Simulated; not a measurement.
Timings for C6H4ClN: r²SCAN, CCSD(T) and more

C6H4ClN (SMILES N#CC1C=CC=C1Cl) has 12 atoms, and is taken here as neutral and with spin multiplicity 1. A run at the CCSD(T)/def2-SVP level (136 basis functions) finished in 23 s, on 4 threads of an Arm Neoverse V1. Every run below took under a minute.

Neighbour distances: C–Cl 1.72 Å, C–N 1.16 Å, C–C 1.35 to 1.52 Å, C–H 1.09 to 1.11 Å. Single points, run with an electronic-structure code. Each run used 4 threads of an Arm Neoverse V1.

Method   Basis                       Energy (hartree)  Correlation energy (hartree)  Wall time  Notes
MP2      def2-TZVPP (315 functions)  −744.85547        −1.31010                      9.0 s      12 frozen orbitals
CCSD(T)  def2-SVP (136 functions)    −744.22308        −1.15465                      23 s       12 frozen orbitals

No ratio is drawn from the two times, since the runs differ in settings.

Another geometry was used too. Neighbour distances: C–Cl 1.71 Å, C–N 1.14 Å, C–C 1.34 to 1.51 Å, C–H 1.07 to 1.10 Å. Single point, computed with an electronic-structure code. Settings: def2-SVP (136 functions); no search from other starts. r²SCAN-D4 took 2.0 s on 4 threads of an Arm Neoverse V1. Result: energy −745.38137 hartree.

The CCSD(T)/def2-SVP run was launched with:
    dft run input.yaml --threads 4 --pin off --max-ram 7830MiB --events-out events.jsonl --progress --plain --runs-dir runs

Times are wall-clock times, each measured once on a host shared with other jobs, which makes it rough. The program was a development build of December 2026, and later builds may differ in speed. Unless noted, its times include a search for a lower state from other starts. The results hold for the settings shown, and need not be converged.
